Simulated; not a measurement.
# The cost of calculations on Pt3B

The system is a crystal of composition Pt3B. A relaxation of cell and atoms at the r²SCAN level (8 atoms, 3×3×6 k mesh) finished in 84 s, on 1 thread of an Arm Neoverse V1. Every run below took under five minutes.

Starting cell: 8 atoms, space group P6_3/mmc, edges of 7.157, 7.157 and 2.755 Å, angles of 90°, 90° and 120°, 15.28 Å³ per atom. Relaxations of cell and atoms, computed with an electronic-structure code. Settings: no spin polarisation.

| Method | Basis | k mesh | Relaxed volume (Å³/atom) | Gap (eV) | Wall time | Hardware | Notes |
| --- | --- | --- | --- | --- | --- | --- | --- |
| PBE | PAW, 420 eV | 6×6×14 | 15.20 | none | 1.7 min | 1 thread, Intel Xeon Platinum 8488C (Sapphire Rapids) | also fields on a grid |
| r²SCAN | PAW, 500 eV | 3×3×6 | 14.91 | none | 84 s | 1 thread, Arm Neoverse V1 |  |

No cost ratio is given, since the runs differ in hardware and settings.

The r²SCAN run was launched with `dft run input.yaml --threads 1 --pin off --max-ram 2560MiB --backend cpu --events-out ev --progress --plain --runs-dir out`.

Times are wall-clock times, each measured once on a shared host, where other jobs can slow it. The times of the program are those of a development build of December 2026. Results belong to these settings; their convergence is not shown here.
